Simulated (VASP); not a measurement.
# Ba2Zr2O6 at 2 levels of theory: results, times and hardware

The system is a slab of composition Ba2Zr2O6. A relaxation of the atoms at the r²SCAN level (10 atoms, 6×6×1 k mesh) finished in 67 min in VASP, with 4 MPI ranks on an AMD EPYC 9R45 (Zen 5).

Starting cell: 10 atoms, edges of 4.212, 4.212 and 20.319 Å, angles of 90°. Relaxation of the atoms, computed with VASP 6.6.1. Settings: plane waves to 520 eV with PAW (Ba_sv, O, Zr_sv); a 6×6×1 k mesh; no spin polarisation. r²SCAN took 67 min with 4 MPI ranks on an AMD EPYC 9R45 (Zen 5). Result: gap 2.77 eV.

Another structure of this composition, at the start: 10 atoms, edges of 4.235, 4.235 and 20.352 Å, angles of 90°. Relaxation of the atoms, computed with VASP 6.6.1. Settings: plane waves to 520 eV with PAW (Ba_sv, O, Zr_sv); a 6×6×1 k mesh; no spin polarisation. PBE took 17 min with 4 MPI ranks on an Intel Xeon Platinum 8488C (Sapphire Rapids). Result: gap 2.23 eV.

The r²SCAN run was launched with `mpirun -np 4 vasp_std > vasp.out`.

Each time is the wall time of a single run on a shared host, where other jobs can slow it. Gaps lie between the cell's highest filled and lowest empty level on the k mesh. The results hold for the settings shown, and need not be converged.
